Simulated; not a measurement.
What PBE and MP2 cost for C11H21CuS

C11H21CuS (SMILES C=CCCCCCCCCC[S][Cu]) has 34 atoms, and is taken here as neutral and with spin multiplicity 1. A run at the MP2/def2-SVP level (308 basis functions) finished in 7.0 s, on 4 threads of an AMD EPYC 9R45 (Zen 5), building on an earlier run. Every run below took under a minute.

Neighbour distances: Cu–S 2.12 Å, C–S 1.84 Å, C–C 1.34 to 1.54 Å, C–H 1.10 to 1.12 Å. Single points, computed with an electronic-structure code. Settings: no search from other starts. Each one ran with 4 threads of an AMD EPYC 9R45 (Zen 5).

Method     Basis                        Energy (hartree)  Correlation energy (hartree)  HOMO–LUMO gap (eV)  Dipole (D)  Wall time  Notes
PBE-D4     def2-SVP (308 functions)     −2468.84724       –                             1.46                –           2.6 s      started from an earlier run
r²SCAN-D4  def2-TZVP (549 functions)    −2470.38482       –                             1.87                3.58        12 s       started from an earlier run; also forces
HF         6-31G (181 functions)        −2464.68639       –                             8.24                –           1.5 s
B3LYP      def2-mTZVPP (374 functions)  −2470.74230       –                             –                   3.76        9.0 s      also forces
PBE0-D4    def2-SVP (308 functions)     −2468.96804       –                             3.50                –           8.5 s      started from an earlier run
MP2        def2-SVP (308 functions)     −2466.56320       −1.99640                      –                   –           7.0 s      25 frozen orbitals; started from an earlier run

No ratio to PBE-D4/def2-SVP is drawn for the higher levels, because of different settings or a start from an earlier run.

The MP2/def2-SVP run was launched with:
    dft run in.yaml --threads 4 --pin off --events-out ev --progress --plain --max-ram 6963MiB

Each time is the wall time of a single run on a host shared with other jobs, which makes it rough. The times of the program are those of a development build of December 2026. Results belong to these settings; their convergence is not shown here.
